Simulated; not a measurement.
# W2Te4 at 7 levels of theory: results, times and hardware

W2Te4 has 6 atoms, and is taken here as neutral and with spin multiplicity 1. A run at the RPA@PBE/def2-TZVP level (280 basis functions) needed 31 s, on 4 threads of an Arm Neoverse V1, building on an earlier run.

Neighbour distances: W–W 2.18 Å, W–Te 2.69 to 3.65 Å, Te–Te 2.77 Å. Single points, run with an electronic-structure code. Settings: def2-TZVP (280 functions); no search from other starts; core potential; started from an earlier run. Each run used 4 threads of an Arm Neoverse V1.

| Method | Energy (hartree) | Correlation energy (hartree) | HOMO–LUMO gap (eV) | Dipole (D) | Wall time | Notes |
| --- | --- | --- | --- | --- | --- | --- |
| PBE-D4 | −1206.63018 | – | 1.00 | – | 8.0 s |  |
| r²SCAN-D4 | −1207.02600 | – | 1.23 | – | 16 s |  |
| B3LYP-D4 | −1206.92948 | – | 2.18 | 0.14 | 22 s | also forces |
| PBE0-D4 | −1206.56089 | – | 2.51 | – | 16 s |  |
| r²SCAN0-D4 | −1206.77377 | – | 2.67 | – | 24 s |  |
| MP2 | −1203.76035 | −2.86083 | – | – | 28 s | 16 frozen orbitals |
| RPA@PBE | −1204.18906 | −3.39810 | – | – | 31 s | 16 frozen orbitals |

No ratio to PBE-D4 is drawn for the higher levels, because of different settings or a start from an earlier run.

The RPA@PBE run was launched with `dft run in.yaml --threads 4 --pin off --events-out ev --progress --plain --max-ram 4787MiB`.

Each time is the wall time of a single run on a host shared with other jobs, which makes it rough. The program was a development build of December 2026, and later builds may differ in speed. The results hold for the settings shown, and need not be converged.
